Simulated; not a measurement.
# What PBE and CCSD(T) cost for BH2SBrF2

BH2SBrF2 has 7 atoms, and is taken here as neutral and with spin multiplicity 1. A run at the CCSD(T)/def2-TZVPP level (211 basis functions) finished in 1.9 min, on 4 threads of an Arm Neoverse V2.

Neighbour distances: B–Br 1.92 Å, B–F 1.31 Å, S–H 1.34 Å. No bond of normal length joins BBrF2 and H2S, which come within 2.98 Å. The geometry need not be a minimum. Single points, run with an electronic-structure code. Each one ran with 4 threads of an Arm Neoverse V2.

| Method | Basis | Energy (hartree) | Correlation energy (hartree) | HOMO–LUMO gap (eV) | Wall time | Notes |
| --- | --- | --- | --- | --- | --- | --- |
| BLYP-D4 | def2-TZVPP (211 functions) | −3198.36352 | – | – | 1.6 s |  |
| PBE-D4 | def2-TZVPP (211 functions) | −3197.57118 | – | – | 1.7 s |  |
| B97M-V | def2-TZVPP (211 functions) | −3197.73329 | – | – | 6.5 s |  |
| r²SCAN-D4 | def2-TZVPP (211 functions) | −3198.21899 | – | – | 2.8 s |  |
| HF | STO-3G (44 functions) | −3159.59415 | – | – | 0.10 s |  |
| B3LYP-D4 | def2-TZVPP (211 functions) | −3198.41739 | – | – | 1.9 s |  |
| PBE0-D4 | def2-TZVPP (211 functions) | −3197.69784 | – | 7.98 | 2.2 s |  |
| ωB97M-V | def2-TZVPP (211 functions) | −3198.13283 | – | – | 6.5 s |  |
| B2PLYP | def2-TZVPP (211 functions) | −3197.71879 | – | – | 4.5 s | 17 frozen orbitals |
| MP2 | def2-QZVPP (390 functions) | −3196.46799 | −1.44796 | – | 14 s | 17 frozen orbitals |
| RPA@PBE | def2-TZVPP (211 functions) | −3196.51521 | −1.63128 | – | 4.1 s | 17 frozen orbitals |
| CCSD(T) | def2-TZVPP (211 functions) | −3196.07302 | −1.12356 | – | 1.9 min | 17 frozen orbitals |

With matching settings and hardware, B2PLYP/def2-TZVPP took about 2.6 times as long as PBE-D4/def2-TZVPP, RPA@PBE/def2-TZVPP about 2.4 times and CCSD(T)/def2-TZVPP about 69 times. No ratio to PBE-D4/def2-TZVPP is drawn for MP2/def2-QZVPP, since the runs differ in settings.

The CCSD(T)/def2-TZVPP run was launched with `dft run in.yaml --threads 4 --pin off --events-out ev --progress --plain --max-ram 9574MiB`.

Times are wall-clock times, each measured once on a shared host, where other jobs can slow it. The times of the program are those of a development build of December 2026. Unless noted, its times include a search for a lower state from other starts. Results belong to these settings; their convergence is not shown here.
